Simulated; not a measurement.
# What PBE and PBE0 cost for Sn2NHF6

Sn2NHF6 has 10 atoms, and is taken here as neutral and with spin multiplicity 3, which need not be its ground state. A run at the PBE0-D4/def2-TZVP level (323 basis functions) needed 23 s, on 4 threads of an Arm Neoverse V1.

Neighbour distances: Sn–Sn 3.27 Å, Sn–F 1.90 to 1.97 Å, Sn–N 1.97 to 2.02 Å, N–H 1.02 Å. Single points, computed with an electronic-structure code. Settings: def2-TZVP (323 functions); unrestricted; no search from other starts; core potential. Each run used 4 threads of an Arm Neoverse V1.

| Method | Energy (hartree) | Wall time | Notes |
| --- | --- | --- | --- |
| PBE-D4 | −1082.77512 | 11 s | started from an earlier run |
| r²SCAN-D4 | −1083.28920 | 25 s | started from an earlier run |
| PBE0-D4 | −1082.76299 | 23 s |  |

No ratio to PBE-D4 is drawn for r²SCAN-D4 or PBE0-D4, because of different settings or a start from an earlier run.

The PBE0-D4 run was launched with `dft run in.yaml --threads 4 --pin off --events-out ev --progress --plain --max-ram 4787MiB`.

Times are wall-clock times, each measured once on a shared host, where other jobs can slow it. The program was a development build of December 2026, and later builds may differ in speed. The results hold for the settings shown, and need not be converged.
